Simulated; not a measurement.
# C4H7N3: results and run times by method

C4H7N3 (SMILES Cc1ncn(C)n1) has 14 atoms, and is taken here as neutral and with spin multiplicity 1. A run at the CCSD(T)/def2-SVP level (133 basis functions) took 23 s, on 4 threads of an Arm Neoverse V1. Every run below took under a minute.

Neighbour distances: N–N 1.35 Å, C–N 1.32 to 1.45 Å, C–C 1.50 Å, C–H 1.09 to 1.10 Å. Single points, run with an electronic-structure code. Each one ran with 4 threads of an Arm Neoverse V1.

| Method | Basis | Energy (hartree) | Correlation energy (hartree) | Wall time | Notes |
| --- | --- | --- | --- | --- | --- |
| MP2 | def2-TZVPP (315 functions) | −320.26307 | −1.26391 | 7.5 s | 7 frozen orbitals |
| CCSD(T) | def2-SVP (133 functions) | −319.75859 | −1.11786 | 23 s | 7 frozen orbitals |

No ratio is drawn from the two times, since the runs differ in settings.

Another geometry was used too. Neighbour distances: N–N 1.34 Å, C–N 1.31 to 1.43 Å, C–C 1.48 Å, C–H 1.07 to 1.09 Å. Single point, computed with an electronic-structure code. Settings: def2-SVP (133 functions); no search from other starts. r²SCAN-D4 took 1.8 s on 4 threads of an Arm Neoverse V1. Result: energy −320.46927 hartree.

The CCSD(T)/def2-SVP run was launched with `dft run input.yaml --threads 4 --pin off --max-ram 7830MiB --events-out events.jsonl --progress --plain --runs-dir runs`.

Times are wall-clock times, each measured once on a host shared with other jobs, which makes it rough. The times of the program are those of a development build of December 2026. Unless noted, its times include a search for a lower state from other starts. The results hold for the settings shown, and need not be converged.
